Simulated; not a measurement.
# How long does r²SCAN take for PdInGaSe2?

The system is a crystal of composition PdInGaSe2. A run at the r²SCAN level (5 atoms, 12×12×12 k mesh) needed 2.9 min, on 1 thread of an Intel Xeon at 2.7 GHz. Every run below took under five minutes.

Cell: 5 atoms, space group I-4m2, edges of 7.907 Å, angles of 151.8°, 151.8° and 40.3°, 22.04 Å³ per atom. Single points with forces and stress, computed with an electronic-structure code. Settings: a 12×12×12 k mesh; no spin polarisation. Hardware for each run: 1 thread of an Intel Xeon at 2.7 GHz.

| Method | Basis | Gap (eV) | Pressure (GPa) | Largest force (eV/Å) | Wall time | Notes |
| --- | --- | --- | --- | --- | --- | --- |
| PBE | PAW, 420 eV | none | 0.0 | 0.007 | 4.8 min | also bands on a path, DOS, Bader charges, populations and fields on a grid |
| r²SCAN | PAW, 500 eV | none | −1.8 | 0.229 | 2.9 min |  |

No ratio is drawn from the two times, since the runs differ in settings.

The r²SCAN run was launched with `dft run input.yaml --threads 1 --pin off --max-ram 2560MiB --backend cpu --events-out ev --progress --plain --runs-dir out`.

Times are wall-clock times, each measured once on a shared host, where other jobs can slow it. The times of the program are those of a development build of December 2026. Results belong to these settings; their convergence is not shown here.
